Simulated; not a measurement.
# C3H7NSe: results and run times by method

C3H7NSe (SMILES CNC(C)=[Se]) has 12 atoms, and is taken here as neutral and with spin multiplicity 3, which need not be its ground state. A run at the LC-ωPBE/aug-cc-pVDZ level (191 basis functions) took 11 s, on 4 threads of an Arm Neoverse V2.

Neighbour distances include: C–Se 1.80 Å, C–N 1.33 to 1.44 Å, C–C 1.49 Å, N–H 1.01 Å. Single point with forces, run with an electronic-structure code. Settings: 6-31G (77 functions); unrestricted. revPBE0-D3(BJ)-ATM took 14 s on 4 threads of an Arm Neoverse V2. Result: energy −2574.10531 hartree, dipole 3.54 D.

Another geometry was used too. Neighbour distances: C–Se 2.25 Å, C–N 1.67 to 1.80 Å, C–C 1.87 Å, N–H 1.26 Å. No bond of normal length joins its 7 pieces, which come within 1.36 Å. The geometry need not be a minimum. Single point, computed with an electronic-structure code. Settings: aug-cc-pVDZ (191 functions); unrestricted; no search from other starts; density fitting. LC-ωPBE took 11 s on 4 threads of an Arm Neoverse V2. Result: energy −2573.90145 hartree.

The LC-ωPBE/aug-cc-pVDZ run was launched with `dft run in.yaml --threads 4 --pin off --events-out ev --progress --plain --max-ram 10444MiB`.

Times are wall-clock times, each measured once on a host shared with other jobs, which makes it rough. The times of the program are those of a development build of December 2026. Unless noted, its times include a search for a lower state from other starts. The results hold for the settings shown, and need not be converged.
